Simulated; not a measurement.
How long does CCSD(T) take for C4H7F3N2?

C4H7F3N2 (SMILES CNN=C(C)C(F)(F)F) has 16 atoms, and is taken here as neutral and with spin multiplicity 1. A run at the CCSD(T)/def2-SVP level (161 basis functions) needed 1.7 min, on 4 threads of an Arm Neoverse V1. Every run below took under five minutes.

Neighbour distances include: C–F 1.34 to 1.36 Å, N–N 1.33 Å, C–N 1.29 to 1.45 Å, C–C 1.50 to 1.51 Å. Single points, computed with an electronic-structure code. Hardware for each run: 4 threads of an Arm Neoverse V1.

Method   Basis                       Energy (hartree)  Correlation energy (hartree)  Wall time  Notes
MP2      def2-TZVPP (377 functions)  −564.76964        −1.81965                      15 s       9 frozen orbitals
CCSD(T)  def2-SVP (161 functions)    −563.80712        −1.52696                      1.7 min    9 frozen orbitals

No ratio is drawn from the two times, since the runs differ in settings.

Another geometry was used too. Neighbour distances include: C–F 1.34 to 1.36 Å, N–N 1.31 Å, C–N 1.27 to 1.44 Å, C–C 1.49 to 1.51 Å. Single point, run with an electronic-structure code. Settings: def2-SVP (161 functions); no search from other starts. r²SCAN-D4 took 2.2 s on 4 threads of an Arm Neoverse V1. Result: energy −564.93854 hartree.

The CCSD(T)/def2-SVP run was launched with:
    dft run input.yaml --threads 4 --pin off --max-ram 7830MiB --events-out events.jsonl --progress --plain --runs-dir runs

Each time is the wall time of a single run on a shared host, where other jobs can slow it. The times of the program are those of a development build of December 2026. Unless noted, its times include a search for a lower state from other starts. Results belong to these settings; their convergence is not shown here.
